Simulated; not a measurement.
# How long does PBE0 take for C2H3ClFIn?

C2H3ClFIn (SMILES C=[CH][In]([F])[Cl]) has 8 atoms, and is taken here as neutral and with spin multiplicity 3, which need not be its ground state. A run at the PBE0/def2-TZVPD level (243 basis functions) needed 13 s, on 2 threads of an Intel Xeon 6975P-C (Granite Rapids). Every run below took under a minute.

Neighbour distances include: In–Cl 2.35 Å, In–F 1.97 Å, In–C 2.13 Å, C–C 1.34 Å. Single point, computed with an electronic-structure code. Settings: def2-TZVPD (243 functions); unrestricted; core potential. PBE0 took 13 s on 2 threads of an Intel Xeon 6975P-C (Granite Rapids). Result: energy −827.84487 hartree.

Another geometry was used too. Neighbour distances include: In–Cl 2.32 Å, In–F 1.99 Å, In–C 2.23 Å, C–C 1.31 Å. Single point, computed with an electronic-structure code. Settings: def2-SVP (101 functions); unrestricted; no search from other starts; core potential. r²SCAN-D4 took 3.0 s on 2 threads of an Intel Xeon 6975P-C (Granite Rapids). Result: energy −827.74595 hartree.

The PBE0/def2-TZVPD run was launched with `dft run input.yaml --threads 2 --pin off --max-ram 4350MiB --events-out events.jsonl --progress --plain --runs-dir runs`.

Each time is the wall time of a single run on a host shared with other jobs, which makes it rough. The times of the program are those of a development build of December 2026. Unless noted, its times include a search for a lower state from other starts. The results hold for the settings shown, and need not be converged.
